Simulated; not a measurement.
# The cost of calculations on B2SiH4OF

B2SiH4OF (SMILES BO[Si](B)F) has 9 atoms, and is taken here as neutral and with spin multiplicity 2. A run at the r²SCAN-D4/def2-SVP level (94 basis functions) took 3.0 s, on 2 threads of an Arm Neoverse V2.

Neighbour distances include: Si–F 1.62 Å, Si–O 1.61 Å, B–Si 1.86 Å, B–O 1.31 Å. Single points, computed with an electronic-structure code. Settings: unrestricted. Each one ran with 2 threads of an Arm Neoverse V2.
- r²SCAN-D4 (def2-SVP, 94 functions; no search from other starts): 3.0 s; energy −516.30498 hartree
- HF (STO-3G, 33 functions): 0.18 s; energy −508.57017 hartree

No cost ratio is given, since the runs differ in settings.

The r²SCAN-D4/def2-SVP run was launched with `dft run input.yaml --threads 2 --pin off --max-ram 4350MiB --events-out events.jsonl --progress --plain --runs-dir runs`.

Each time is the wall time of a single run on a host shared with other jobs, which makes it rough. The program was a development build of December 2026, and later builds may differ in speed. Unless noted, its times include a search for a lower state from other starts. Results belong to these settings; their convergence is not shown here.
